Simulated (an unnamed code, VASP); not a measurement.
# Timings for InAs3N4: PBEsol and r²SCAN

The system is a crystal of composition InAs3N4. A relaxation of cell and atoms at the r²SCAN+rVV10 level (8 atoms, 6×6×6 k mesh) finished in 28 min in VASP, with 1 MPI rank on an Intel Xeon.

Starting cell: 8 atoms, space group P-43m, edges of 4.908 Å, angles of 90°, 14.78 Å³ per atom. Relaxation of cell and atoms, run with VASP 6.6.1. Settings: plane waves to 660 eV with PAW (As, In_d, N); a 6×6×6 k mesh; no spin polarisation. r²SCAN+rVV10 took 28 min with 1 MPI rank on an Intel Xeon. Result: relaxed volume 14.94 Å³/atom, no gap.

The time of r²SCAN+rVV10 includes a first relaxation with PBE, which took 3.6 min.

Starting cell: 8 atoms, space group P1, edges of 5.576, 5.363 and 5.339 Å, angles of 90.6°, 91.2° and 89.9°, 19.95 Å³ per atom. Relaxation of cell and atoms, computed with the unnamed code. Settings: plane waves to 420 eV with PAW; a 4×4×4 k mesh; no spin polarisation; PBEsol. Result: relaxed volume 16.30 Å³/atom, gap 1.56 eV.

Each step of the r²SCAN+rVV10 run was launched with `mpirun -np 1 vasp_std > vasp.out`.

Each time is the wall time of a single run on a shared host, where other jobs can slow it. Gaps are read on the k mesh, which can miss the band edges. The results hold for the settings shown, and need not be converged.
